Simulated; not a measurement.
# The cost of calculations on Cd4O3

The system is a crystal of composition Cd4O3. A run at the r²SCAN level (7 atoms, 12×12×12 k mesh) took 2.0 min, on 1 thread of an Arm Neoverse V2. Every run below took under five minutes.

Cell: 7 atoms, space group R-3m, edges of 10.922 Å, angles of 17.7°, 15.05 Å³ per atom. Single points with forces and stress, computed with an electronic-structure code. Settings: a 12×12×12 k mesh; no spin polarisation. Each run used 1 thread of an Arm Neoverse V2.
- PBE (plane waves to 420 eV with PAW; also bands on a path, DOS, Bader charges, populations and fields on a grid): 3.4 min; no gap, pressure 0.0 GPa, largest force 0.005 eV/Å
- r²SCAN (plane waves to 500 eV with PAW): 2.0 min; no gap, pressure −4.4 GPa, largest force 0.097 eV/Å

No cost ratio is given, since the runs differ in settings.

The r²SCAN run was launched with `dft run input.yaml --threads 1 --pin off --max-ram 2560MiB --backend cpu --events-out ev --progress --plain --runs-dir out`.

Times are wall-clock times, each measured once on a shared host, where other jobs can slow it. The program was a development build of December 2026, and later builds may differ in speed. The results hold for the settings shown, and need not be converged.
